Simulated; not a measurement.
The cost of calculations on TmHg3Ga3As2N4

The system is a periodic cell of composition TmHg3Ga3As2N4. A run at the r²SCAN level (13 atoms, 8×4×3 k mesh) finished in 9.9 min, on 8 threads of an Arm Neoverse V2.

Cell: 13 atoms, space group P1, edges of 3.363, 8.241 and 9.982 Å, angles of 105.6°, 91.8° and 90.2°, 20.48 Å³ per atom. Single points with forces, stress and bands on a path, computed with an electronic-structure code. Settings: an 8×4×3 k mesh; spin-polarised. Hardware for each run: 8 threads of an Arm Neoverse V2.

Method  Basis        Gap (eV)  Pressure (GPa)  Net moment (μB)  Wall time
PBE     PAW, 420 eV  none      0.5             1.81             4.4 min
RPBE    PAW, 420 eV  none      2.9             1.81             3.8 min
r²SCAN  PAW, 500 eV  none      −2.4            1.90             9.9 min

No ratio to PBE is drawn for r²SCAN, since the runs differ in settings.

The r²SCAN run was launched with:
    dft run input.yaml --threads 8 --pin off --max-ram 20480MiB --backend cpu --events-out ev --progress --plain --runs-dir out

Times are wall-clock times, each measured once on a host shared with other jobs, which makes it rough. The program was a development build of December 2026, and later builds may differ in speed. With spin, its times can include a search for a lower state. Some runs may not have reached the lowest state. Results belong to these settings; their convergence is not shown here.
